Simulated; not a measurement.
# Timings for W3P3: PBE, PBE0 and more

W3P3 has 6 atoms, and is taken here with a charge of −1 and with spin multiplicity 3, which need not be its ground state. A run at the PBE0-D4/def2-TZVPD level (258 basis functions) took 1.8 min, on 4 threads of an Arm Neoverse V2.

Neighbour distances: W–W 2.39 to 2.47 Å, W–P 2.34 to 2.47 Å. Single points, run with an electronic-structure code. Settings: def2-TZVPD (258 functions); unrestricted; no search from other starts; core potential. Each run used 4 threads of an Arm Neoverse V2.

| Method | Energy (hartree) | Wall time | Notes |
| --- | --- | --- | --- |
| PBE-D4 | −1225.21881 | 33 s | started from an earlier run |
| r²SCAN-D4 | −1225.55054 | 79 s | started from an earlier run |
| PBE0-D4 | −1225.09862 | 1.8 min |  |

No ratio to PBE-D4 is drawn for r²SCAN-D4 or PBE0-D4, because of different settings or a start from an earlier run. The highest filled level lies above zero in at least one run, where the extra charge is then held only by the finite basis.

The PBE0-D4 run was launched with `dft run in.yaml --threads 4 --pin off --events-out ev --progress --plain --max-ram 4787MiB`.

Each time is the wall time of a single run on a shared host, where other jobs can slow it. The times of the program are those of a development build of December 2026. The results hold for the settings shown, and need not be converged.
